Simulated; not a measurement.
Timings for C4H8O2: PBE, CCSD(T) and more

C4H8O2 (SMILES C=COCOC) has 14 atoms, and is taken here as neutral and with spin multiplicity 1. A run at the CCSD(T)/def2-TZVPP level (298 basis functions) took 4.1 s, on one NVIDIA H100 GPU and 2 threads of an AMD EPYC 7R13 (Zen 3). Every run below took under ten seconds.

Neighbour distances: C–O 1.36 to 1.41 Å, C–C 1.32 Å, C–H 1.08 to 1.10 Å. Single points, run with an electronic-structure code. Hardware for each run: one NVIDIA H100 GPU and 2 threads of an AMD EPYC 7R13 (Zen 3).

Method     Basis                       Energy (hartree)  Correlation energy (hartree)  HOMO–LUMO gap (eV)  Dipole (D)  Wall time  Notes
PBE-D4     def2-TZVPP (298 functions)  −307.39956        –                             5.17                0.99        2.3 s      also forces
r²SCAN-D4  def2-TZVPP (298 functions)  −307.59405        –                             5.64                1.00        2.8 s      also forces
B3LYP-D4   def2-TZVPP (298 functions)  −307.78776        –                             6.90                0.95        2.4 s      also forces
PBE0-D4    def2-TZVPP (298 functions)  −307.41682        –                             7.39                –           2.7 s
ωB97X-V    def2-TZVPP (298 functions)  −307.66781        –                             11.93               –           2.6 s
B2PLYP     def2-TZVPP (298 functions)  −307.51957        –                             –                   –           2.5 s      6 frozen orbitals
MP2        def2-QZVPP (582 functions)  −307.16642        −1.21938                      –                   –           3.2 s      6 frozen orbitals
CCSD(T)    def2-TZVPP (298 functions)  −307.16105        −1.22832                      –                   –           4.1 s      6 frozen orbitals

No ratio to PBE-D4/def2-TZVPP is drawn for the higher levels, because of different settings or a GPU on a shared host.

The CCSD(T)/def2-TZVPP run was launched with:
    dft run in.yaml --threads 2 --pin off --events-out ev --progress --plain --max-ram 20480MiB --backend cuda --devices 0, --max-vram 18GiB

Times are wall-clock times, each measured once on a host shared with other jobs, which makes it rough. Other jobs may have used the GPU too. The times of the program are those of a development build of December 2026. Unless noted, its times include a search for a lower state from other starts. Results belong to these settings; their convergence is not shown here.
